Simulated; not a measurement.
# CH6FGaSi at 2 levels of theory: results, times and hardware

CH6FGaSi has 10 atoms, and is taken here as neutral and with spin multiplicity 1. A run at the r²SCAN-D4/def2-SVP level (108 basis functions) needed 1.6 s, on 2 threads of an AMD EPYC 7R43 (Zen 3). Every run below took under ten seconds.

Neighbour distances: Ga–F 1.81 Å, Si–C 1.90 Å, Si–H 1.47 Å, C–H 1.09 Å. No bond of normal length joins CH6Si and GaF, which come within 3.01 Å. Single points, computed with an electronic-structure code. Each run used 2 threads of an AMD EPYC 7R43 (Zen 3).

| Method | Basis | Energy (hartree) | Wall time | Notes |
| --- | --- | --- | --- | --- |
| r²SCAN-D4 | def2-SVP (108 functions) | −2355.39403 | 1.6 s | no search from other starts |
| HF | STO-3G (43 functions) | −2325.36962 | 0.93 s |  |

No ratio is drawn from the two times, since the runs differ in settings.

The r²SCAN-D4/def2-SVP run was launched with `dft run input.yaml --threads 2 --pin off --max-ram 4350MiB --events-out events.jsonl --progress --plain --runs-dir runs`.

Each time is the wall time of a single run on a shared host, where other jobs can slow it. The program was a development build of December 2026, and later builds may differ in speed. Unless noted, its times include a search for a lower state from other starts. Results belong to these settings; their convergence is not shown here.
